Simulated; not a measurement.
Timings for P2H3: PBE, CCSDT(Q) and more

P2H3 has 5 atoms, and is taken here as neutral and with spin multiplicity 4, which need not be its ground state. A run at the CCSDT(Q)/cc-pVDZ level (51 basis functions) took 4.0 min, on 1 thread of an Intel Xeon at 2.5 GHz. Every run below took under five minutes.

Neighbour distances: P–P 2.17 Å, P–H 1.42 Å. Single points, computed with an electronic-structure code. Hardware for each run: 1 thread of an Intel Xeon at 2.5 GHz.

Method         Basis                   Energy (hartree)  Correlation energy (hartree)  Wall time  Notes
LDA            cc-pVDZ (51 functions)  −681.71030        –                             3.0 s      unrestricted
PBE            cc-pVDZ (51 functions)  −683.95592        –                             7.0 s      unrestricted
r²SCAN         cc-pVDZ (51 functions)  −684.22575        –                             11 s       unrestricted
HF             cc-pVDZ (51 functions)  −683.01374        –                             7.0 s      unrestricted
B3LYP          cc-pVDZ (51 functions)  −684.31187        –                             7.0 s      unrestricted
PBE0           cc-pVDZ (51 functions)  −684.01723        –                             8.5 s      unrestricted
ωB97M-V        cc-pVDZ (51 functions)  −684.20809        –                             25 s       unrestricted
B2PLYP         cc-pVDZ (51 functions)  −683.99750        –                             9.5 s      10 frozen orbitals; unrestricted
MP2            cc-pVDZ (51 functions)  −683.22946        −0.22272                      18 s       10 frozen orbitals; restricted open-shell
RPA@PBE        cc-pVDZ (51 functions)  −683.41335        −0.42342                      11 s       10 frozen orbitals; unrestricted
MRCISD+Q(7,7)  STO-3G (21 functions)   −675.36532        –                             7.0 s      frozen core; restricted open-shell
CCSD(T)        cc-pVDZ (51 functions)  −683.27953        −0.26579                      30 s       10 frozen orbitals; unrestricted
CCSDT(Q)       cc-pVDZ (51 functions)  −683.28186        −0.26812                      4.0 min    10 frozen orbitals; unrestricted

No ratio to PBE/cc-pVDZ is drawn for the higher levels, because of different settings or searches for a lower state. CCSDT(Q)/cc-pVDZ lies 2.33 millihartree below CCSD(T)/cc-pVDZ. A busy host probably lengthened several of these runs.

The CCSDT(Q)/cc-pVDZ run was launched with:
    dft run in.yaml --threads 1 --pin off --events-out ev --progress --plain --max-ram 2393MiB

Each time is the wall time of a single run on a shared host, where other jobs can slow it. The program was a development build of December 2026, and later builds may differ in speed. Unless noted, its times include a search for a lower state from other starts. Results belong to these settings; their convergence is not shown here.
